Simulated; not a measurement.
The cost of calculations on MgZrN3

The system is a crystal of composition MgZrN3. A run at the r²SCAN level (10 atoms, 12×12×2 k mesh) took 41 s, on 1 thread of an Intel Xeon Platinum 8259CL (Cascade Lake). Every run below took under a minute.

Cell: 10 atoms, space group P-3m1, edges of 3.390, 3.390 and 18.336 Å, angles of 90°, 90° and 120°, 18.24 Å³ per atom. Single points with forces and stress, run with an electronic-structure code. Settings: no spin polarisation. Each run used 1 thread of an Intel Xeon Platinum 8259CL (Cascade Lake).

Method  Basis        k mesh   Gap (eV)  Pressure (GPa)  Largest force (eV/Å)  Wall time
PBE     PAW, 420 eV  6×6×2    0.40      0.0             0.157                 8.4 s
r²SCAN  PAW, 500 eV  12×12×2  0.22      −1.9            1.274                 41 s

No cost ratio is given, since the runs differ in settings.

The r²SCAN run was launched with:
    dft run input.yaml --threads 1 --pin off --max-ram 2560MiB --backend cpu --events-out ev --progress --plain --runs-dir out

Times are wall-clock times, each measured once on a shared host, where other jobs can slow it. The program was a development build of December 2026, and later builds may differ in speed. Gaps are read on the k mesh, which can miss the band edges. Results belong to these settings; their convergence is not shown here.
